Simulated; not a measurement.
# H3SeO2 at 6 levels of theory: results, times and hardware

H3SeO2 has 6 atoms, and is taken here with a charge of +1 and with spin multiplicity 1. A run at the CCSD(T)/def2-TZVPP level (152 basis functions) needed 41 s, on 2 threads of an Arm Neoverse V2.

Neighbour distances: Se–O 1.74 Å, O–O 1.43 Å, Se–H 1.49 Å, O–H 0.97 Å. Single points, computed with an electronic-structure code. Settings: def2-TZVPP (152 functions). Hardware for each run: 2 threads of an Arm Neoverse V2.

| Method | Energy (hartree) | Correlation energy (hartree) | HOMO–LUMO gap (eV) | Wall time | Notes |
| --- | --- | --- | --- | --- | --- |
| PBE-D4 | −2552.92917 | – | – | 1.4 s |  |
| r²SCAN-D4 | −2553.34909 | – | – | 3.4 s |  |
| B3LYP-D4 | −2553.47266 | – | – | 2.3 s |  |
| PBE0-D4 | −2552.98975 | – | 5.82 | 2.0 s |  |
| ωB97M-V | −2553.24661 | – | – | 7.5 s |  |
| CCSD(T) | −2551.74488 | −0.80174 | – | 41 s | 11 frozen orbitals |

At the same numerical settings on the same kind of machine, r²SCAN-D4 took about 2.3 times as long as PBE-D4, ωB97M-V about 5.2 times and CCSD(T) about 28 times.

The CCSD(T) run was launched with `dft run in.yaml --threads 2 --pin off --events-out ev --progress --plain --max-ram 4352MiB`.

Each time is the wall time of a single run on a shared host, where other jobs can slow it. The program was a development build of December 2026, and later builds may differ in speed. Unless noted, its times include a search for a lower state from other starts. Results belong to these settings; their convergence is not shown here.
